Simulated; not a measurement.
# Timings for GeSi: PBEsol and r²SCAN

The system is a periodic cell of composition GeSi. A run at the r²SCAN level (64 atoms, 1×1×1 shifted k mesh) needed 11 s, on one NVIDIA H100 GPU and 4 threads of an AMD EPYC 7R13 (Zen 3).

Cell: 64 atoms, space group P1, edges of 11.087 Å, angles of 90°, 21.29 Å³ per atom. Single point with forces, populations and analysis of states, computed with an electronic-structure code. Settings: plane waves to 500 eV with PAW; a 1×1×1 shifted k mesh; no spin polarisation; symmetry off. r²SCAN took 11 s on one NVIDIA H100 GPU and 4 threads of an AMD EPYC 7R13 (Zen 3). Result: gap 1.33 eV, largest force 0.045 eV/Å.

Starting cell: 64 atoms, space group P1, edges of 11.108 Å, angles of 90°, 21.42 Å³ per atom. Relaxation of the atoms and part of the cell, computed with an electronic-structure code. Further output: populations. Settings: plane waves to 420 eV with PAW; a 1×1×1 shifted k mesh; no spin polarisation; symmetry off. PBEsol took 18 s on one NVIDIA H100 GPU and 4 threads of an AMD EPYC 7R13 (Zen 3). Result: relaxed volume 21.29 Å³/atom, gap 1.00 eV.

The r²SCAN run was launched with `dft run in.yaml --threads 4 --pin off --max-ram 42750MiB --runs-dir r --events-out ev --progress --plain --backend cuda --devices 0, --max-vram 37GiB`.

Times are wall-clock times, each measured once on a shared host, where other jobs can slow it. Other jobs may have used the GPU too. The program was a development build of December 2026, and later builds may differ in speed. Gaps are read on the k mesh, which can miss the band edges. The results hold for the settings shown, and need not be converged.
